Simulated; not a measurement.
How long does RPA@PBE take for Ti2O2?

Ti2O2 has 4 atoms, and is taken here with a charge of −1 and with spin multiplicity 2. A run at the RPA@PBE/def2-TZVPD level (176 basis functions) took 13 s, on 4 threads of an Arm Neoverse V1, building on an earlier run.

Neighbour distances: Ti–Ti 2.72 Å, Ti–O 1.75 to 1.94 Å. Single points, computed with an electronic-structure code. Settings: unrestricted; no search from other starts. Each run used 4 threads of an Arm Neoverse V1.

Method        Basis                       Energy (hartree)  Correlation energy (hartree)  Wall time  Notes
PBE-D4        def2-TZVPD (176 functions)  −1848.98084       –                             9.5 s      started from an earlier run
r²SCAN-D4     def2-TZVPD (176 functions)  −1849.43273       –                             25 s       started from an earlier run
HF            6-31G (72 functions)        −1846.51134       –                             1.4 s
CAM-B3LYP-D4  def2-TZVPD (176 functions)  −1849.56456       –                             20 s       started from an earlier run
HSE06-D4      def2-TZVPD (176 functions)  −1848.96380       –                             16 s       started from an earlier run
ωB97M-V       def2-TZVPD (176 functions)  −1849.38289       –                             76 s       started from an earlier run
B2PLYP        def2-TZVPD (176 functions)  −1849.09799       –                             20 s       12 frozen orbitals; started from an earlier run
MP2           def2-TZVPD (176 functions)  −1847.85549       −1.09694                      9.0 s      12 frozen orbitals; started from an earlier run
RPA@PBE       def2-TZVPD (176 functions)  −1848.37971       −1.83011                      13 s       12 frozen orbitals; started from an earlier run

No ratio to PBE-D4/def2-TZVPD is drawn for the higher levels, because of a start from an earlier run. The highest filled level lies above zero in at least one run, where the extra charge is then held only by the finite basis. ⟨S²⟩ of the unrestricted determinant reaches 2.71, against 0.75 for a pure spin state.

The RPA@PBE/def2-TZVPD run was launched with:
    dft run in.yaml --threads 4 --pin off --events-out ev --progress --plain --max-ram 3916MiB

Times are wall-clock times, each measured once on a host shared with other jobs, which makes it rough. The times of the program are those of a development build of December 2026. The results hold for the settings shown, and need not be converged.
